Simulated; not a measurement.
Al2H4Cl2: results and run times by method

Al2H4Cl2 has 8 atoms, and is taken here as neutral and with spin multiplicity 3, which need not be its ground state. A run at the PBE0-D4/def2-TZVP level (172 basis functions) needed 23 s, on 4 threads of an Intel Xeon Platinum 8259CL (Cascade Lake). Every run below took under a minute.

Neighbour distances: Al–Cl 2.32 Å, Al–H 1.58 Å. Single points, computed with an electronic-structure code. Settings: def2-TZVP (172 functions); unrestricted; no search from other starts. Each one ran with 4 threads of an Intel Xeon Platinum 8259CL (Cascade Lake).

Method     Energy (hartree)  Wall time  Notes
PBE-D4     −1407.00044       4.6 s      started from an earlier run
r²SCAN-D4  −1407.53161       7.5 s      started from an earlier run
PBE0-D4    −1407.09954       23 s

No ratio to PBE-D4 is drawn for r²SCAN-D4 or PBE0-D4, because of different settings or a start from an earlier run.

The PBE0-D4 run was launched with:
    dft run in.yaml --threads 4 --pin off --events-out ev --progress --plain --max-ram 3916MiB

Each time is the wall time of a single run on a host shared with other jobs, which makes it rough. The program was a development build of December 2026, and later builds may differ in speed. Results belong to these settings; their convergence is not shown here.
